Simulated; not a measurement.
# Timings for In2Sb3: PBE, PBE0 and more

In2Sb3 has 5 atoms, and is taken here with a charge of −1 and with spin multiplicity 1. A run at the PBE0-D4/def2-TZVPD level (280 basis functions) finished in 11 s, on 4 threads of an Arm Neoverse V2. Every run below took under a minute.

Neighbour distances: Sb–Sb 2.79 Å, In–Sb 3.02 to 3.39 Å, In–In 3.51 Å. Single points, run with an electronic-structure code. Settings: def2-TZVPD (280 functions); no search from other starts; core potential. Each one ran with 4 threads of an Arm Neoverse V2.

| Method | Energy (hartree) | HOMO–LUMO gap (eV) | Wall time | Notes |
| --- | --- | --- | --- | --- |
| PBE-D4 | −1101.32810 | 1.15 | 5.5 s | started from an earlier run |
| r²SCAN-D4 | −1101.73396 | 1.25 | 11 s | started from an earlier run |
| PBE0-D4 | −1101.33987 | 2.24 | 11 s |  |

No ratio to PBE-D4 is drawn for r²SCAN-D4 or PBE0-D4, because of different settings or a start from an earlier run.

The PBE0-D4 run was launched with `dft run in.yaml --threads 4 --pin off --events-out ev --progress --plain --max-ram 4787MiB`.

Times are wall-clock times, each measured once on a host shared with other jobs, which makes it rough. The program was a development build of December 2026, and later builds may differ in speed. Results belong to these settings; their convergence is not shown here.
